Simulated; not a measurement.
# LiMgN2H2Br at 2 levels of theory: results, times and hardware

LiMgN2H2Br has 7 atoms, and is taken here as neutral and with spin multiplicity 3, which need not be its ground state. A run at the PBE0/def2-TZVPD level (201 basis functions) needed 34 s, on 1 thread of an Arm Neoverse V1. Every run below took under a minute.

Neighbour distances include: Mg–Br 2.38 Å, Mg–N 2.00 Å, Li–Mg 3.21 Å, N–N 1.60 Å. Single point, run with an electronic-structure code. Settings: def2-TZVPD (201 functions); unrestricted. PBE0 took 34 s on 1 thread of an Arm Neoverse V1. Result: energy −2891.94275 hartree.

Another geometry was used too. Neighbour distances include: Mg–Br 2.32 Å, Mg–N 1.94 Å, Li–Mg 3.10 Å, N–N 1.58 Å. Single point, run with an electronic-structure code. Settings: def2-SVP (97 functions); unrestricted; no search from other starts. r²SCAN-D4 took 7.2 s on 1 thread of an Arm Neoverse V1. Result: energy −2891.87086 hartree.

The PBE0/def2-TZVPD run was launched with `dft run input.yaml --threads 1 --pin off --max-ram 2610MiB --events-out events.jsonl --progress --plain --runs-dir runs`.

Each time is the wall time of a single run on a shared host, where other jobs can slow it. The times of the program are those of a development build of December 2026. Unless noted, its times include a search for a lower state from other starts. Results belong to these settings; their convergence is not shown here.
